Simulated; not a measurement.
# The cost of calculations on Hf4Si3O16

The system is a supercell of composition Hf4Si3O16 with a charge of −2 per cell. A run at the HSE06 level (23 atoms, 1×1×1 shifted k mesh) needed 13 s, on 8 threads of an Intel Xeon 6975P-C (Granite Rapids), building on an earlier run. Every run below took under a minute.

Cell: 23 atoms, edges of 6.647, 6.647 and 6.015 Å, angles of 90°, 11.55 Å³ per atom. Single points with forces, computed with an electronic-structure code. Settings: a 1×1×1 shifted k mesh; no spin polarisation. Hardware for each run: 8 threads of an Intel Xeon 6975P-C (Granite Rapids).

| Method | Basis | Gap (eV) | Largest force (eV/Å) | Wall time | Notes |
| --- | --- | --- | --- | --- | --- |
| PBE | PAW (an earlier set), 550 eV | 0.19 | 0.022 | 1.9 s |  |
| r²SCAN | PAW (an earlier set), 500 eV | 0.24 | 0.322 | 2.3 s |  |
| HSE06 | PAW (an earlier set), 420 eV | 0.89 | 0.431 | 13 s | started from an earlier run; also populations and analysis of states |

No ratio to PBE is drawn for r²SCAN or HSE06, since the runs differ in settings. At one k point in this cell, the results of HSE06 may be off.

The HSE06 run was launched with `dft run input.yaml --threads 8 --pin off --max-ram 18841MiB --backend cpu --events-out ev --progress --plain --runs-dir out`.

Each time is the wall time of a single run on a shared host, where other jobs can slow it. The times of the program are those of a development build of December 2026. Gaps lie between the cell's highest filled and lowest empty level on the k mesh. The 1×1×1 mesh is coarse, and a denser one would cost more. The results hold for the settings shown, and need not be converged.
